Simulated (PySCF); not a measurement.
# The cost of calculations on C5H4BrNO

C5H4BrNO has 12 atoms, and is taken here with a charge of −1 and with spin multiplicity 2. A run at the B3LYP-D3(BJ)/cc-pVDZ level (145 basis functions) took 9.9 s in PySCF, on 1 thread of an AMD EPYC 9R14 (Zen 4). Every run below took under a minute.

Neighbour distances include: C–Br 1.88 Å, N–O 1.26 Å, C–N 1.37 Å, C–C 1.38 to 1.39 Å. Single points, run with PySCF 2.14.0 (with in-house routines). Settings: unrestricted; density fitting. Each one ran with 1 thread of an AMD EPYC 9R14 (Zen 4).
- B3LYP-D3(BJ) (cc-pVDZ, 145 functions): 9.9 s; energy −2897.02001 hartree
- ωB97X-D3(BJ) (ma-def2-TZVP, 321 functions): 44 s; energy −2897.15174 hartree

No ratio is drawn from the two times, since the runs differ in settings. The highest filled level lies above zero in at least one run, where the extra charge is then held only by the finite basis.

Each time is the wall time of a single run on a host shared with other jobs, which makes it rough. The results hold for the settings shown, and need not be converged.
